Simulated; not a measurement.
# How long does r²SCAN take for C5H9NSe?

C5H9NSe (SMILES C=NC1CC[Se]C1) has 16 atoms, and is taken here as neutral and with spin multiplicity 1. A run at the r²SCAN-D4/def2-SVP level (161 basis functions) needed 2.6 s, on 4 threads of an Arm Neoverse V2. Every run below took under ten seconds.

Neighbour distances: C–Se 1.97 Å, C–N 1.25 to 1.43 Å, C–C 1.52 to 1.53 Å, C–H 1.08 to 1.11 Å. Single points, computed with an electronic-structure code. Each one ran with 4 threads of an Arm Neoverse V2.

| Method | Basis | Energy (hartree) | Wall time | Notes |
| --- | --- | --- | --- | --- |
| r²SCAN-D4 | def2-SVP (161 functions) | −2651.59367 | 2.6 s | no search from other starts |
| HF | STO-3G (57 functions) | −2619.55392 | 0.28 s |  |

No ratio is drawn from the two times, since the runs differ in settings.

The r²SCAN-D4/def2-SVP run was launched with `dft run input.yaml --threads 4 --pin off --max-ram 7830MiB --events-out events.jsonl --progress --plain --runs-dir runs`.

Each time is the wall time of a single run on a host shared with other jobs, which makes it rough. The program was a development build of December 2026, and later builds may differ in speed. Unless noted, its times include a search for a lower state from other starts. Results belong to these settings; their convergence is not shown here.
